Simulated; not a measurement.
# Timings for IBr2: HF and PBE0

IBr2 has 3 atoms, and is taken here with a charge of −1 and with spin multiplicity 1. A run at the PBE0-D4/def2-TZVPD level (173 basis functions) took 22 s, on 1 thread of an Arm Neoverse N1. Every run below took under a minute.

No bond of normal length joins Br, Br and I, which come within 3.42 Å. Single points with forces, computed with an electronic-structure code. Settings: core potential.

| Method | Basis | Energy (hartree) | Wall time | Hardware |
| --- | --- | --- | --- | --- |
| HF | def2-SVPD (117 functions) | −5440.88035 | 6.2 s | 1 thread, Arm Neoverse V1 |
| PBE0-D4 | def2-TZVPD (173 functions) | −5445.50956 | 22 s | 1 thread, Arm Neoverse N1 |

No cost ratio is given, since the runs differ in hardware and settings.

The PBE0-D4/def2-TZVPD run was launched with `dft run input.yaml --threads 1 --pin off --max-ram 2560MiB --backend cpu --events-out ev --progress --plain --runs-dir out`.

Each time is the wall time of a single run on a host shared with other jobs, which makes it rough. The times of the program are those of a development build of December 2026. Unless noted, its times include a search for a lower state from other starts. Results belong to these settings; their convergence is not shown here.
